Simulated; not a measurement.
# How long does CCSD(T) take for SnTe2?

SnTe2 has 3 atoms, and is taken here with a charge of +1 and with spin multiplicity 2. A run at the CCSD(T)/def2-SVP level (78 basis functions) took 6.5 s, on 4 threads of an Arm Neoverse V1, building on an earlier run. Every run below took under a minute.

Neighbour distances: Te–Te 2.69 Å, Sn–Te 2.84 Å. Single points, run with an electronic-structure code. Settings: unrestricted; no search from other starts; core potential; started from an earlier run. Each one ran with 4 threads of an Arm Neoverse V1.

| Method | Basis | Energy (hartree) | Correlation energy (hartree) | Wall time | Notes |
| --- | --- | --- | --- | --- | --- |
| LDA | def2-TZVP (150 functions) | −749.09360 | – | 1.4 s |  |
| PBE-D4 | def2-TZVP (150 functions) | −750.19422 | – | 2.8 s |  |
| r²SCAN-D4 | def2-TZVP (150 functions) | −750.48311 | – | 7.0 s | also forces |
| PBE0-D4 | def2-TZVP (150 functions) | −750.22604 | – | 4.5 s |  |
| r²SCAN0-D4 | def2-TZVP (150 functions) | −750.39461 | – | 8.0 s |  |
| ωB97M-V | def2-TZVP (150 functions) | −750.08088 | – | 14 s |  |
| MP2 | def2-TZVP (150 functions) | −748.40812 | −1.19337 | 4.4 s | 12 frozen orbitals |
| RPA@PBE | def2-TZVP (150 functions) | −748.68658 | −1.51577 | 7.0 s | 12 frozen orbitals |
| CCSD(T) | def2-SVP (78 functions) | −747.52246 | −0.33851 | 6.5 s | 12 frozen orbitals |

No ratio to PBE-D4/def2-TZVP is drawn for the higher levels, because of different settings or a start from an earlier run.

The CCSD(T)/def2-SVP run was launched with `dft run in.yaml --threads 4 --pin off --events-out ev --progress --plain --max-ram 3916MiB`.

Each time is the wall time of a single run on a host shared with other jobs, which makes it rough. The times of the program are those of a development build of December 2026. The results hold for the settings shown, and need not be converged.
